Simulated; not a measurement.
Timings for Ag3: PBE, CCSD(T) and more

Ag3 has 3 atoms, and is taken here as neutral and with spin multiplicity 2. A run at the CCSD(T)/def2-TZVPD level (120 basis functions) took 71 s, on 4 threads of an Arm Neoverse V2, building on an earlier run. Every run below took under five minutes.

Neighbour distances: Ag–Ag 2.65 to 2.66 Å. Single points, run with an electronic-structure code. Settings: def2-TZVPD (120 functions); unrestricted; core potential. Hardware for each run: 4 threads of an Arm Neoverse V2.

Method     Energy (hartree)  Correlation energy (hartree)  Wall time  Notes
PBE-D4     −441.04917        –                             2.2 s      no search from other starts; started from an earlier run
r²SCAN-D4  −441.14700        –                             4.9 s      no search from other starts; started from an earlier run
PBE0-D4    −440.98352        –                             3.7 s
CCSD(T)    −439.75175        −1.38312                      71 s       no frozen orbitals; no search from other starts; started from an earlier run

No ratio to PBE-D4 is drawn for r²SCAN-D4, PBE0-D4 or CCSD(T), because of different settings or a start from an earlier run.

The CCSD(T) run was launched with:
    dft run in.yaml --threads 4 --pin off --events-out ev --progress --plain --max-ram 3916MiB

Each time is the wall time of a single run on a shared host, where other jobs can slow it. The program was a development build of December 2026, and later builds may differ in speed. Unless noted, its times include a search for a lower state from other starts. The results hold for the settings shown, and need not be converged.
